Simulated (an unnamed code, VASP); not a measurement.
# What HSE06 cost for Mg3Ga

The system is a crystal of composition Mg3Ga. A run at the HSE06 level (4 atoms, 6×6×6 k mesh) finished in 5.4 min in the unnamed code, on 2 threads of an AMD EPYC 7R13 (Zen 3).

Cell: 4 atoms, space group Pm-3m, edges of 4.359 Å, angles of 90°, 20.70 Å³ per atom. Single points with forces, stress, DOS and populations, computed with the unnamed code. Settings: plane waves to 420 eV with PAW; a 6×6×6 k mesh; no spin polarisation. Hardware for each run: 2 threads of an AMD EPYC 7R13 (Zen 3).
- HSE06 (also bands on a path): 5.4 min; no gap, pressure −0.5 GPa
- PBE0 (also fields on a grid): 52 s; no gap, pressure −0.5 GPa

No ratio is drawn from the two times, since the runs differ in settings.

Another cell: 4 atoms, space group Pm-3m, edges of 4.305 Å, angles of 90°, 19.94 Å³ per atom. Single point, run with VASP 6.6.1. Settings: plane waves to 600 eV with PAW (Ga_d, Mg); a 4×4×4 k mesh; no spin polarisation; PBE. Result: no gap, pressure 2.0 GPa.

The HSE06 run was launched with `dft run input.yaml --threads 2 --pin off --max-ram 5120MiB --backend cpu --events-out ev --progress --plain --runs-dir out`.

Times are wall-clock times, each measured once on a host shared with other jobs, which makes it rough. The unnamed code was a development build of December 2026, and later builds may differ in speed. The results hold for the settings shown, and need not be converged.
